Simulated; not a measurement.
# What HF and r²SCAN cost for CH4CaGeSi

CH4CaGeSi (SMILES C[Si]1=[GeH][Ca]1) has 8 atoms, and is taken here as neutral and with spin multiplicity 1. A run at the r²SCAN-D4/def2-SVP level (108 basis functions) needed 3.3 s, on 2 threads of an Arm Neoverse V1.

Neighbour distances include: Ca–Ge 2.61 Å, Ge–Si 2.41 Å, Ca–Si 2.84 Å, Si–C 1.96 Å. Single points, computed with an electronic-structure code. Each run used 2 threads of an Arm Neoverse V1.

| Method | Basis | Energy (hartree) | Wall time | Notes |
| --- | --- | --- | --- | --- |
| r²SCAN-D4 | def2-SVP (108 functions) | −3083.97556 | 3.3 s | no search from other starts |
| HF | STO-3G (49 functions) | −3046.91264 | 0.48 s |  |

No ratio is drawn from the two times, since the runs differ in settings.

The r²SCAN-D4/def2-SVP run was launched with `dft run input.yaml --threads 2 --pin off --max-ram 4350MiB --events-out events.jsonl --progress --plain --runs-dir runs`.

Each time is the wall time of a single run on a host shared with other jobs, which makes it rough. The program was a development build of December 2026, and later builds may differ in speed. Unless noted, its times include a search for a lower state from other starts. Results belong to these settings; their convergence is not shown here.
